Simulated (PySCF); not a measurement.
# C5H11FOS: results and run times by method

C5H11FOS (SMILES CC(F)CCS(C)=O) has 19 atoms, and is taken here as neutral and with spin multiplicity 1. An NMR calculation at the PBE0/pcSseg-1 level (198 basis functions) needed 33 s in PySCF, on 1 thread of an Arm Neoverse V1.

Neighbour distances include: S–O 1.46 Å, C–S 1.85 to 1.86 Å, C–F 1.39 Å, C–C 1.52 to 1.53 Å. NMR calculations, computed with PySCF 2.14.0 (with in-house routines). Settings: density fitting. Each one ran with 1 thread of an Arm Neoverse V1.

| Method | Basis | Mean C shielding (ppm) | Mean H shielding (ppm) | HOMO–LUMO gap (eV) | Wall time | Notes |
| --- | --- | --- | --- | --- | --- | --- |
| BHandHLYP | 6-31G (98 functions) | 152.6 | 30.88 | 9.90 | 9.9 s | continuum solvent, cyclohexane |
| PBE0 | pcSseg-1 (198 functions) | 134.1 | 29.44 | 7.48 | 33 s | also field gradients |

No cost ratio is given, since the runs differ in settings.

Each time is the wall time of a single run on a host shared with other jobs, which makes it rough. The results hold for the settings shown, and need not be converged.
